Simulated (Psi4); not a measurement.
# What r²SCAN and B3LYP cost for B2H2F2

B2H2F2 (SMILES [BH2-]B(F)F) has 6 atoms, and is taken here with a charge of −1 and with spin multiplicity 2. A run at the B3LYP/def2-SVPD level (102 basis functions) finished in 45 s in Psi4, on 1 thread of an Intel Xeon Platinum 8488C (Sapphire Rapids).

Neighbour distances: B–F 1.42 Å, B–B 1.57 Å, B–H 1.21 Å. Single points, run with Psi4 1.11. Settings: unrestricted.

| Method | Basis | Energy (hartree) | Correlation energy (hartree) | Wall time | Hardware | Notes |
| --- | --- | --- | --- | --- | --- | --- |
| r²SCAN | cc-pwCVTZ (200 functions) | −250.68446 | – | 78 s | 1 thread, Intel Xeon Platinum 8259CL (Cascade Lake) | density fitting; also forces |
| HF | 6-31G (40 functions) | −249.43199 | – | 4.5 s | 1 thread, Intel Xeon Platinum 8259CL (Cascade Lake) |  |
| B3LYP | def2-SVPD (102 functions) | −250.53493 | – | 45 s | 1 thread, Intel Xeon Platinum 8488C (Sapphire Rapids) | also forces |
| PBE0 | 6-311G** (84 functions) | −250.49651 | – | 20 s | 1 thread, Intel Xeon Platinum 8488C (Sapphire Rapids) | also forces |
| MP2 | STO-3G (22 functions) | −246.00422 | −0.09941 | 1.7 s | 1 thread, Intel Xeon Platinum 8488C (Sapphire Rapids) | 4 frozen orbitals |

No ratio to r²SCAN/cc-pwCVTZ is drawn for B3LYP/def2-SVPD, PBE0/6-311G** or MP2/STO-3G, since the runs differ in hardware and settings. The highest filled level lies above zero in at least one run, where the extra charge is then held only by the finite basis.

The B3LYP/def2-SVPD run was launched with `psi4 --qcschema job.json -n 1 --memory 1600MB`.

Times are wall-clock times, each measured once on a host shared with other jobs, which makes it rough. The results hold for the settings shown, and need not be converged.
